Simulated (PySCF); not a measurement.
# How long does PBE0 take for C6H15OSi?

C6H15OSi (SMILES CC(C)=[O+][Si](C)(C)C) has 23 atoms, and is taken here with a charge of +1 and with spin multiplicity 1. A TDDFT calculation at the PBE0/def2-SVPD level (287 basis functions) took 2.0 min in PySCF, on 1 thread of an Arm Neoverse N1. Every run below took under five minutes.

Neighbour distances include: Si–O 1.84 Å, Si–C 1.85 to 1.86 Å, C–O 1.25 Å, C–C 1.47 to 1.48 Å. TDDFT calculation with polarisability, run with PySCF 2.14.0 (with in-house routines). Settings: def2-SVPD (287 functions); density fitting. PBE0 (6 singlets) took 2.0 min on 1 thread of an Arm Neoverse N1. Result: lowest singlet excitation 4.98 eV, HOMO–LUMO gap 6.30 eV.

The geometry is the same as above. Single point, computed with PySCF 2.14.0 (with in-house routines). Settings: def2-TZVP (344 functions); density fitting. ωB97X-D3(BJ) took 98 s on 1 thread of an Arm Neoverse N1. Result: energy −602.53175 hartree, HOMO–LUMO gap 11.06 eV.

Times are wall-clock times, each measured once on a host shared with other jobs, which makes it rough. The results hold for the settings shown, and need not be converged.
